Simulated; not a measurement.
# Cr3O2 at 8 levels of theory: results, times and hardware

Cr3O2 has 5 atoms, and is taken here as neutral and with spin multiplicity 1. A run at the RPA@PBE/def2-TZVP level (197 basis functions) took 72 s, on 4 threads of an Arm Neoverse V1, building on an earlier run. Every run below took under five minutes.

Neighbour distances: Cr–Cr 2.02 to 2.52 Å, Cr–O 1.61 to 1.72 Å. Single points, computed with an electronic-structure code. Settings: no search from other starts. Each one ran with 4 threads of an Arm Neoverse V1.

| Method | Basis | Energy (hartree) | Correlation energy (hartree) | HOMO–LUMO gap (eV) | Dipole (D) | Wall time | Notes |
| --- | --- | --- | --- | --- | --- | --- | --- |
| LDA | def2-TZVP (197 functions) | −3276.18783 | – | – | – | 2.9 s | started from an earlier run |
| PBE-D4 | def2-TZVP (197 functions) | −3283.09254 | – | 0.07 | 3.80 | 9.0 s | started from an earlier run; also forces |
| B97M-V | def2-TZVP (197 functions) | −3282.98993 | – | 0.82 | – | 51 s | started from an earlier run |
| r²SCAN-D4 | def2-TZVP (197 functions) | −3283.68616 | – | 0.56 | – | 27 s | started from an earlier run |
| HF | STO-3G (64 functions) | −3244.25771 | – | 9.14 | – | 3.8 s |  |
| BHLYP-D4 | def2-TZVP (197 functions) | −3283.35825 | – | 5.17 | – | 44 s | started from an earlier run |
| PBE0-D4 | def2-TZVP (197 functions) | −3282.90917 | – | 2.92 | – | 22 s | started from an earlier run |
| RPA@PBE | def2-TZVP (197 functions) | −3281.91182 | −3.45537 | – | – | 72 s | 17 frozen orbitals; started from an earlier run |

No ratio to PBE-D4/def2-TZVP is drawn for the higher levels, since the runs differ in settings.

The RPA@PBE/def2-TZVP run was launched with `dft run in.yaml --threads 4 --pin off --events-out ev --progress --plain --max-ram 4787MiB`.

Each time is the wall time of a single run on a shared host, where other jobs can slow it. The program was a development build of December 2026, and later builds may differ in speed. Results belong to these settings; their convergence is not shown here.
